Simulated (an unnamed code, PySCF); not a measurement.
# Timings for CCl: PBE, CCSD(T) and more

CCl has 2 atoms, and is taken here as neutral and with spin multiplicity 2. A run at the CCSD(T)/def2-QZVPP level (127 basis functions) needed 4.5 s in the unnamed code, on 4 threads of an AMD EPYC 9B14.

Neighbour distances: C–Cl 1.64 Å. The geometry need not be a minimum. Single points, run with the unnamed code.

| Method | Basis | Energy (hartree) | Correlation energy (hartree) | Wall time | Hardware | Notes |
| --- | --- | --- | --- | --- | --- | --- |
| LDA | 6-31G (22 functions) | −496.20868 | – | 0.39 s | 1 thread, Arm Neoverse V1 | unrestricted |
| PBE | 6-31G (22 functions) | −497.83392 | – | 0.57 s | 1 thread, Arm Neoverse V1 | unrestricted |
| B97M-V | 6-31G (22 functions) | −497.95346 | – | 2.4 s | 1 thread, Arm Neoverse V1 | unrestricted |
| r²SCAN | 6-31G (22 functions) | −498.01734 | – | 1.5 s | 1 thread, Arm Neoverse V1 | unrestricted |
| HF | 6-31G (22 functions) | −497.15229 | – | 0.18 s | 1 thread, Arm Neoverse V1 | unrestricted |
| B3LYP | 6-31G (22 functions) | −498.08607 | – | 0.51 s | 1 thread, Arm Neoverse V1 | unrestricted |
| PBE0 | 6-31G (22 functions) | −497.86970 | – | 0.51 s | 1 thread, Arm Neoverse V1 | unrestricted |
| ωB97M-V | 6-31G (22 functions) | −498.03365 | – | 2.3 s | 1 thread, Arm Neoverse V1 | unrestricted |
| B2PLYP | 6-31G (22 functions) | −497.84196 | – | 0.69 s | 1 thread, Arm Neoverse V1 | 6 frozen orbitals; unrestricted |
| MP2 | 6-31G (22 functions) | −497.24646 | −0.09594 | 0.27 s | 1 thread, Arm Neoverse V2 | 6 frozen orbitals; restricted open-shell; also forces |
| RPA@PBE | 6-31G (22 functions) | −497.33141 | −0.19695 | 0.78 s | 1 thread, Arm Neoverse V1 | 6 frozen orbitals; unrestricted |
| SC-NEVPT2(3,3) | 6-31G (22 functions) | −497.24994 | – | 0.24 s | 1 thread, Arm Neoverse V2 | frozen core; restricted open-shell |
| CCSD(T) | 6-31G (22 functions) | −497.26983 | −0.11754 | 0.57 s | 1 thread, Arm Neoverse V1 | 6 frozen orbitals; unrestricted |
| CCSD(T) | def2-QZVPP (127 functions) | −497.63299 | −0.36579 | 4.5 s | 4 threads, AMD EPYC 9B14 | 6 frozen orbitals; unrestricted |
| CCSDT | 6-31++G** (42 functions) | −497.46346 | −0.25495 | 87 s | 1 thread, Arm Neoverse V2 | 6 frozen orbitals; unrestricted; also forces |
| CCSDT(Q) | 6-31G (22 functions) | −497.27070 | −0.11841 | 3.6 s | 1 thread, Arm Neoverse V1 | 6 frozen orbitals; unrestricted |
| CCSDTQ | 6-31G (22 functions) | −497.27067 | −0.11838 | 44 s | 1 thread, Arm Neoverse V1 | 6 frozen orbitals; unrestricted |
| full CI | 6-31G (22 functions) | −497.27061 | – | 3.1 min | 1 thread, Arm Neoverse V1 | 6 frozen orbitals; restricted open-shell |

No ratio to PBE/6-31G is drawn for the higher levels, because of different hardware or settings or searches for a lower state. CCSDTQ/6-31G lies 0.84 millihartree below CCSD(T)/6-31G.

Neighbour distances: C–Cl 1.64 Å. Single points, computed with PySCF 2.14.0. Settings: def2-TZVPP (73 functions); unrestricted; density fitting. Hardware for each run: 1 thread of an AMD EPYC (Zen 3).

| Method | Energy (hartree) | Correlation energy (hartree) | Dipole (D) | Notes |
| --- | --- | --- | --- | --- |
| PBE-D4 | −497.92991 | – | 1.70 |  |
| r²SCAN-D4 | −498.11155 | – | 1.60 |  |
| PBE0-D4 | −497.96490 | – | 1.55 |  |
| B2PLYP | −498.00222 | – | – | 6 frozen orbitals |
| CCSD(T) | −497.59292 | −0.34000 | – | 6 frozen orbitals |

The CCSD(T)/def2-QZVPP run was launched with `dft run in.yaml --threads 4 --pin off --events-out ev --progress --plain --max-ram 9574MiB`.

Times are wall-clock times, each measured once on a host shared with other jobs, which makes it rough. The unnamed code was a development build of December 2026, and later builds may differ in speed. Unless noted, its times include a search for a lower state from other starts. Results belong to these settings; their convergence is not shown here.
